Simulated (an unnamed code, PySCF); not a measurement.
# Timings for CAgO2: PBE, CCSD(T) and more

CAgO2 has 4 atoms, and is taken here with a charge of +1 and with spin multiplicity 1. A run at the CCSD(T)/def2-TZVPPD level (173 basis functions) finished in 18 s in the unnamed code, on 4 threads of an AMD EPYC 9R45 (Zen 5).

Neighbour distances: Ag–O 2.29 Å, C–O 1.14 to 1.17 Å. Single points, run with the unnamed code. Settings: core potential. Hardware for each run: 4 threads of an AMD EPYC 9R45 (Zen 5).

| Method | Basis | Energy (hartree) | Correlation energy (hartree) | HOMO–LUMO gap (eV) | Wall time | Notes |
| --- | --- | --- | --- | --- | --- | --- |
| PBE-D4 | def2-TZVPPD (173 functions) | −335.19680 | – | – | 0.50 s |  |
| revPBE-D4 | def2-TZVPPD (173 functions) | −335.39570 | – | – | 0.50 s |  |
| B97M-V | def2-TZVPPD (173 functions) | −335.32862 | – | – | 1.6 s |  |
| r²SCAN-D4 | def2-TZVPPD (173 functions) | −335.33556 | – | – | 0.80 s |  |
| HSE06-D4 | def2-TZVPPD (173 functions) | −335.16839 | – | – | 0.75 s |  |
| PBE0-D4 | def2-TZVPPD (173 functions) | −335.17740 | – | 6.72 | 0.65 s |  |
| ωB97M-V | def2-TZVPPD (173 functions) | −335.27929 | – | – | 1.6 s |  |
| B2PLYP | def2-TZVPPD (173 functions) | −335.18294 | – | – | 1.1 s | 3 frozen orbitals |
| MP2 | def2-QZVPPD (283 functions) | −334.96984 | −1.34347 | – | 2.1 s | 3 frozen orbitals |
| CCSD(T) | def2-TZVPPD (173 functions) | −334.84915 | −1.23183 | – | 18 s | 3 frozen orbitals |

On like hardware and at like settings, ωB97M-V/def2-TZVPPD took about 1.1 times as long as B97M-V/def2-TZVPPD, B2PLYP/def2-TZVPPD about 0.71 times and CCSD(T)/def2-TZVPPD about 11 times. A ratio under one can come from fewer iterations or a quieter host. No ratio to B97M-V/def2-TZVPPD is drawn for HSE06-D4/def2-TZVPPD, PBE0-D4/def2-TZVPPD or MP2/def2-QZVPPD, because of different settings or a very short run.

Another geometry was used too. Neighbour distances: Ag–O 2.27 Å, C–O 1.14 to 1.17 Å. Single points, run with PySCF 2.14.0 (with in-house routines). Settings: def2-TZVP (133 functions); density fitting; core potential. Each run used 1 thread of an Arm Neoverse V2.

| Method | Energy (hartree) | HOMO–LUMO gap (eV) |
| --- | --- | --- |
| BLYP-D3(BJ) | −335.33150 | 3.67 |
| TPSS-D3(BJ) | −335.34743 | 4.20 |
| HF | −333.61551 | 14.42 |
| PBE0-D3(BJ) | −335.17632 | 6.73 |

No ratio to BLYP-D3(BJ) is drawn for TPSS-D3(BJ) or PBE0-D3(BJ), because of different settings or a very short run.

The CCSD(T)/def2-TZVPPD run was launched with `dft run in.yaml --threads 4 --pin off --events-out ev --progress --plain --max-ram 9574MiB`.

Times are wall-clock times, each measured once on a shared host, where other jobs can slow it. The unnamed code was a development build of December 2026, and later builds may differ in speed. Unless noted, its times include a search for a lower state from other starts. The results hold for the settings shown, and need not be converged.
